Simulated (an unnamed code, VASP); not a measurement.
# BaInBr5: results and run times by method

The system is a crystal of composition BaInBr5. A relaxation of cell and atoms at the r²SCAN+rVV10 level (7 atoms, 4×4×4 k mesh) took 60 min in VASP, with 1 MPI rank on an Intel Xeon.

Starting cell: 7 atoms, space group P4/mmm, edges of 5.456, 5.456 and 7.205 Å, angles of 90°, 30.64 Å³ per atom. Relaxation of cell and atoms, run with VASP 6.6.1. Settings: plane waves to 550 eV with PAW (Ba_sv, Br, In_d); a 4×4×4 k mesh; no spin polarisation. r²SCAN+rVV10 took 60 min with 1 MPI rank on an Intel Xeon. Result: relaxed volume 32.02 Å³/atom, no gap.

The time of r²SCAN+rVV10 includes a first relaxation with PBE, which took 14 min.

Starting cell: 7 atoms, space group P4/mmm, edges of 5.210, 5.210 and 9.224 Å, angles of 90°, 35.77 Å³ per atom. Relaxation of cell and atoms, run with the unnamed code. Further output: fields on a grid. Settings: plane waves to 420 eV with PAW; a 4×4×2 k mesh; no spin polarisation; PBEsol. Result: relaxed volume 28.00 Å³/atom, no gap.

Each step of the r²SCAN+rVV10 run was launched with `mpirun -np 1 vasp_std > vasp.out`.

Times are wall-clock times, each measured once on a shared host, where other jobs can slow it. The unnamed code was a development build of December 2026. Results belong to these settings; their convergence is not shown here.
